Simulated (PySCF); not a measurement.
# The cost of calculations on C5H7GeNSe

C5H7GeNSe (SMILES C=CC(=C)[Se][GeH2][C]#N) has 15 atoms, and is taken here as neutral and with spin multiplicity 1. A run at the B3LYP/def2-SVP level (183 basis functions) needed 17 s in PySCF, on 1 thread of an Arm Neoverse V1.

Neighbour distances include: Ge–Se 2.33 Å, C–Se 1.95 Å, Ge–C 1.92 Å, C–N 1.14 Å. NMR calculation, computed with PySCF 2.14.0 (with in-house routines). Settings: 6-31G* (162 functions); density fitting. ωB97X-D took 39 s on 1 thread of an Arm Neoverse V1. Result: mean C shielding 71.9 ppm, mean H shielding 26.75 ppm, HOMO–LUMO gap 9.12 eV.

The geometry is the same as above. Single point, run with PySCF 2.14.0 (with in-house routines). Settings: def2-SVP (183 functions); density fitting. B3LYP took 17 s on 1 thread of an Arm Neoverse V1. Result: energy −4727.34513 hartree, HOMO–LUMO gap 5.12 eV, dipole 2.44 D.

Each time is the wall time of a single run on a host shared with other jobs, which makes it rough. Results belong to these settings; their convergence is not shown here.
